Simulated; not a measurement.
# AlSi2H2F: results and run times by method

AlSi2H2F (SMILES [F][AlH-]1[Si+]=[SiH]1) has 6 atoms, and is taken here as neutral and with spin multiplicity 1. A run at the CCSD(T)/def2-TZVP level (154 basis functions) finished in 72 s, on 1 thread of an AMD EPYC (Zen 3). Every run below took under five minutes.

Neighbour distances include: Si–Si 2.20 Å, Al–Si 2.44 to 2.50 Å, Al–F 1.68 Å, Si–H 1.50 Å. Single points, run with an electronic-structure code. Hardware for each run: 1 thread of an AMD EPYC (Zen 3).

| Method | Basis | Energy (hartree) | Wall time | Notes |
| --- | --- | --- | --- | --- |
| r²SCAN-D4 | def2-SVP (78 functions) | −921.98227 | 5.1 s | no search from other starts |
| HF | STO-3G (34 functions) | −909.26066 | 0.88 s |  |

No cost ratio is given, since the runs differ in settings.

Another geometry was used too. Neighbour distances include: Si–Si 2.10 Å, Al–Si 2.54 to 2.65 Å, Al–F 1.67 Å, Si–H 1.49 Å. Single point, run with an electronic-structure code. Settings: def2-TZVP (154 functions). CCSD(T) (16 frozen orbitals) took 72 s on 1 thread of an AMD EPYC (Zen 3). Result: energy −921.03888 hartree, correlation energy −0.60623 hartree.

The CCSD(T)/def2-TZVP run was launched with `dft run input.yaml --threads 1 --pin off --max-ram 2610MiB --events-out events.jsonl --progress --plain --runs-dir runs`.

Each time is the wall time of a single run on a shared host, where other jobs can slow it. The program was a development build of December 2026, and later builds may differ in speed. Unless noted, its times include a search for a lower state from other starts. Results belong to these settings; their convergence is not shown here.
